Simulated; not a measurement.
# CS2Si: results and run times by method

CS2Si (SMILES C1#S#[Si]S1) has 4 atoms, and is taken here as neutral and with spin multiplicity 1. A run at the r²SCAN-D4/def2-SVP level (68 basis functions) needed 1.9 s, on 1 thread of an Arm Neoverse V2.

Neighbour distances: Si–S 2.22 Å, C–S 1.72 Å. Single points, run with an electronic-structure code. Each one ran with 1 thread of an Arm Neoverse V2.

| Method | Basis | Energy (hartree) | Wall time | Notes |
| --- | --- | --- | --- | --- |
| r²SCAN-D4 | def2-SVP (68 functions) | −1123.42578 | 1.9 s | no search from other starts |
| HF | STO-3G (32 functions) | −1109.23861 | 0.32 s |  |

No cost ratio is given, since the runs differ in settings.

The r²SCAN-D4/def2-SVP run was launched with `dft run input.yaml --threads 1 --pin off --max-ram 2610MiB --events-out events.jsonl --progress --plain --runs-dir runs`.

Times are wall-clock times, each measured once on a host shared with other jobs, which makes it rough. The program was a development build of December 2026, and later builds may differ in speed. Unless noted, its times include a search for a lower state from other starts. Results belong to these settings; their convergence is not shown here.
